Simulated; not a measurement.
# What PBE and HSE06 cost for NaZr7O16

The system is a supercell of composition NaZr7O16 with a charge of −2 per cell. A run at the HSE06 level (24 atoms, 1×1×1 shifted k mesh) needed 47 s, on 8 threads of an Arm Neoverse V2, building on an earlier run. Every run below took under a minute.

Cell: 24 atoms, edges of 7.358 Å, angles of 121°, 121° and 88.2°, 11.55 Å³ per atom. Single points with forces, run with an electronic-structure code. Settings: a 1×1×1 shifted k mesh; spin-polarised; total moment held. Each run used 8 threads of an Arm Neoverse V2.

| Method | Basis | Gap (eV) | Largest force (eV/Å) | Net moment (μB) | Wall time | Notes |
| --- | --- | --- | --- | --- | --- | --- |
| PBE | PAW (an earlier set), 550 eV | 0.10 | 0.030 | 1.00 | 5.5 s |  |
| r²SCAN | PAW (an earlier set), 500 eV | 0.13 | 0.056 | 1.00 | 10 s |  |
| HSE06 | PAW (an earlier set), 420 eV | 0.69 | 0.218 | 1.00 | 47 s | started from an earlier run; also populations, field gradients and analysis of states |

No ratio to PBE is drawn for r²SCAN or HSE06, since the runs differ in settings. At one k point in this cell, the results of HSE06 may be off.

The HSE06 run was launched with `dft run input.yaml --threads 8 --pin off --max-ram 18841MiB --backend cpu --events-out ev --progress --plain --runs-dir out`.

Each time is the wall time of a single run on a shared host, where other jobs can slow it. The program was a development build of December 2026, and later builds may differ in speed. With spin, its times can include a search for a lower state. Gaps lie between the cell's highest filled and lowest empty level on the k mesh. The 1×1×1 mesh is coarse, and a denser one would cost more. The results hold for the settings shown, and need not be converged.
